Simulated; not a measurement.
# AsF: results and run times by method

AsF has 2 atoms, and is taken here as neutral and with spin multiplicity 5, which need not be its ground state. A run at the CCSDT(Q)/cc-pVDZ level (41 basis functions) needed 9.0 s, on 1 thread of an Arm Neoverse V1.

Neighbour distances: As–F 1.74 Å. Single points, run with an electronic-structure code. Hardware for each run: 1 thread of an Arm Neoverse V1.

| Method | Basis | Energy (hartree) | Correlation energy (hartree) | Dipole (D) | Wall time | Notes |
| --- | --- | --- | --- | --- | --- | --- |
| PBE | cc-pVDZ (41 functions) | −2334.96236 | – | – | 1.8 s | unrestricted |
| r²SCAN | cc-pVDZ (41 functions) | −2335.34564 | – | 0.76 | 5.5 s | unrestricted; also forces |
| HF | cc-pVDZ (41 functions) | −2333.37622 | – | – | 0.84 s | unrestricted |
| B3LYP | cc-pVDZ (41 functions) | −2335.42363 | – | – | 1.4 s | unrestricted |
| HSE06 | cc-pVDZ (41 functions) | −2335.02824 | – | – | 1.7 s | unrestricted |
| r²SCAN0 | cc-pVDZ (41 functions) | −2335.32264 | – | – | 3.0 s | unrestricted |
| B2PLYP | cc-pVDZ (41 functions) | −2334.89858 | – | – | 2.4 s | 15 frozen orbitals; unrestricted |
| MP2 | def2-SVP (46 functions) | −2333.39047 | −0.35070 | – | 2.2 s | 10 frozen orbitals; unrestricted; also forces |
| RPA@PBE | cc-pVDZ (41 functions) | −2333.72641 | −0.37995 | – | 3.6 s | 15 frozen orbitals; unrestricted |
| CCSD(T) | cc-pVDZ (41 functions) | −2333.65028 | −0.27406 | – | 22 s | no frozen orbitals; unrestricted; also forces |
| CCSDT | cc-pVDZ (41 functions) | −2333.64018 | −0.27333 | – | 28 s | 10 frozen orbitals; restricted open-shell |
| CCSDT(Q) | cc-pVDZ (41 functions) | −2333.62585 | −0.24962 | – | 9.0 s | 15 frozen orbitals; unrestricted |

No ratio to PBE/cc-pVDZ is drawn for the higher levels, because of different settings or searches for a lower state.

The CCSDT(Q)/cc-pVDZ run was launched with `dft run in.yaml --threads 1 --pin off --events-out ev --progress --plain --max-ram 2393MiB`.

Times are wall-clock times, each measured once on a host shared with other jobs, which makes it rough. The times of the program are those of a development build of December 2026. Unless noted, its times include a search for a lower state from other starts. Results belong to these settings; their convergence is not shown here.
